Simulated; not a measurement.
# What PBE and PBE0 cost for AlSe3

AlSe3 has 4 atoms, and is taken here with a charge of +1 and with spin multiplicity 1. A run at the PBE0-D4/def2-TZVP level (181 basis functions) finished in 12 s, on 2 threads of an AMD EPYC 7R13 (Zen 3).

Neighbour distances: Se–Se 2.41 Å, Al–Se 2.20 to 2.38 Å. Single points, run with an electronic-structure code. Settings: def2-TZVP (181 functions); no search from other starts. Each one ran with 2 threads of an AMD EPYC 7R13 (Zen 3).

| Method | Energy (hartree) | HOMO–LUMO gap (eV) | Wall time | Notes |
| --- | --- | --- | --- | --- |
| PBE-D4 | −7445.67819 | – | 3.2 s | started from an earlier run |
| r²SCAN-D4 | −7446.81125 | – | 7.5 s | started from an earlier run |
| PBE0-D4 | −7445.89615 | 0.89 | 12 s |  |

No ratio to PBE-D4 is drawn for r²SCAN-D4 or PBE0-D4, because of different settings or a start from an earlier run.

The PBE0-D4 run was launched with `dft run in.yaml --threads 2 --pin off --events-out ev --progress --plain --max-ram 31744MiB --backend cpu`.

Each time is the wall time of a single run on a shared host, where other jobs can slow it. The times of the program are those of a development build of December 2026. The results hold for the settings shown, and need not be converged.
